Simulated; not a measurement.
# CH5GaSi2 at 2 levels of theory: results, times and hardware

CH5GaSi2 has 9 atoms, and is taken here as neutral and with spin multiplicity 1. A run at the r²SCAN-D4/def2-SVP level (107 basis functions) took 1.4 s, on 2 threads of an Intel Xeon Platinum 8488C (Sapphire Rapids). Every run below took under ten seconds.

Neighbour distances: Ga–Si 2.58 Å, Si–C 1.79 to 1.90 Å, Si–H 1.47 to 1.50 Å, C–H 1.09 Å. Single points, run with an electronic-structure code. Each one ran with 2 threads of an Intel Xeon Platinum 8488C (Sapphire Rapids).

| Method | Basis | Energy (hartree) | HOMO–LUMO gap (eV) | Wall time | Notes |
| --- | --- | --- | --- | --- | --- |
| r²SCAN-D4 | def2-SVP (107 functions) | −2544.34339 | 2.37 | 1.4 s | no search from other starts |
| HF | STO-3G (46 functions) | −2512.24442 | – | 0.80 s |  |

No cost ratio is given, since the runs differ in settings.

The r²SCAN-D4/def2-SVP run was launched with `dft run input.yaml --threads 2 --pin off --max-ram 4350MiB --events-out events.jsonl --progress --plain --runs-dir runs`.

Each time is the wall time of a single run on a shared host, where other jobs can slow it. The program was a development build of December 2026, and later builds may differ in speed. Unless noted, its times include a search for a lower state from other starts. The results hold for the settings shown, and need not be converged.
